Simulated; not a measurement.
How long does CCSD(T) take for CH4InO?

CH4InO has 7 atoms, and is taken here with a charge of −1 and with spin multiplicity 1. A run at the CCSD(T)/def2-SVPD level (107 basis functions) took 24 s, on 1 thread of an Intel Xeon 6975P-C (Granite Rapids).

Neighbour distances: In–O 2.00 Å, C–O 1.40 Å, In–H 1.78 Å, C–H 1.10 Å. Single points, computed with an electronic-structure code. Settings: def2-SVPD (107 functions); core potential. Hardware for each run: 1 thread of an Intel Xeon 6975P-C (Granite Rapids).

Method   Energy (hartree)  Correlation energy (hartree)  HOMO–LUMO gap (eV)  Wall time  Notes
SVWN5    −304.56378        –                             1.62                3.6 s
revPBE   −305.80851        –                             1.74                5.1 s
r²SCAN   −305.79765        –                             1.98                8.7 s
HF       −304.16452        –                             6.44                2.8 s
PBE0     −305.66057        –                             3.06                5.7 s
MP2      −304.62045        −0.45593                      –                   3.6 s      6 frozen orbitals
CCSD(T)  −304.67083        −0.50631                      –                   24 s       6 frozen orbitals

At the same numerical settings on the same kind of machine, r²SCAN took about 2.4 times as long as SVWN5, and PBE0 about 1.6 times. No ratio to SVWN5 is drawn for MP2 or CCSD(T), because of different settings or searches for a lower state. The highest filled level lies above zero in at least one run, where the extra charge is then held only by the finite basis. MP2 gives 90 % of the correlation energy of CCSD(T).

The CCSD(T) run was launched with:
    dft run run.yaml --threads 1 --pin off --max-ram 2610MiB --events-out events.jsonl --progress --plain --runs-dir runs

Each time is the wall time of a single run on a shared host, where other jobs can slow it. The program was a development build of December 2026, and later builds may differ in speed. Unless noted, its times include a search for a lower state from other starts. The results hold for the settings shown, and need not be converged.
